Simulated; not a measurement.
Timings for ZnO: r²SCAN and HSE06

The system is a periodic cell of composition ZnO. A run at the HSE06 level (128 atoms, 1×1×1 k mesh) finished in 56 s, on one NVIDIA GB200 GPU and 8 threads of an Arm Neoverse V2. Every run below took under a minute.

Cell: 128 atoms, space group Fm-3m, edges of 12.064 Å, angles of 60°, 9.70 Å³ per atom. Single points with forces, populations and analysis of states, computed with an electronic-structure code. Settings: a 1×1×1 k mesh; no spin polarisation. Each run used one NVIDIA GB200 GPU and 8 threads of an Arm Neoverse V2.

Method  Basis        Gap (eV)  Wall time
r²SCAN  PAW, 500 eV  1.56      5.0 s
HSE06   PAW, 420 eV  2.77      56 s

No ratio is drawn from the two times, since the runs differ in settings.

The HSE06 run was launched with:
    dft run in.yaml --threads 8 --pin off --max-ram 118750MiB --runs-dir r --events-out ev --progress --plain --backend cuda --devices 0, --max-vram 170GiB

Times are wall-clock times, each measured once on a shared host, where other jobs can slow it. Other jobs may have used the GPU too. The program was a development build of December 2026, and later builds may differ in speed. Gaps are read on the k mesh, which can miss the band edges. Results belong to these settings; their convergence is not shown here.
